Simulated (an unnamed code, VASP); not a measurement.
# TaSi2 at 2 levels of theory: results, times and hardware

The system is a crystal of composition TaSi2. A run at the r²SCAN level (3 atoms, 16×16×16 k mesh) finished in 15 min in VASP, with 1 MPI rank on a virtual AMD Turin.

Cell: 3 atoms, space group I4/mmm, edges of 4.717 Å, angles of 139.3°, 139.3° and 59°, 14.76 Å³ per atom. Single points with forces and stress, computed with VASP 6.6.1. Settings: a 16×16×16 k mesh; no spin polarisation.
- PBE (plane waves to 520 eV with PAW (Si, Ta_pv)): 4.2 min with 1 MPI rank on an Intel Xeon 6975P-C (Granite Rapids); no gap, pressure 0.1 GPa, largest force 0.003 eV/Å
- r²SCAN (plane waves to 550 eV with PAW (Si, Ta_pv)): 15 min with 1 MPI rank on a virtual AMD Turin; no gap, pressure −3.1 GPa, largest force 0.023 eV/Å

No ratio is drawn from the two times, since the runs differ in hardware and settings. The time of r²SCAN includes a first step with PBE, which took 3.0 min. A busy host probably lengthened the run of r²SCAN.

Starting cell: 3 atoms, space group I4/mmm, edges of 4.578 Å, angles of 138.3°, 138.3° and 60.4°, 13.98 Å³ per atom. Relaxation of cell and atoms, computed with the unnamed code. Settings: plane waves to 500 eV with PAW; an 8×8×8 k mesh; no spin polarisation; r²SCAN. Result: relaxed volume 14.49 Å³/atom, no gap.

Each step of the r²SCAN (VASP) run was launched with `mpirun -np 1 vasp_std > vasp.out`.

Each time is the wall time of a single run on a shared host, where other jobs can slow it. The results hold for the settings shown, and need not be converged.
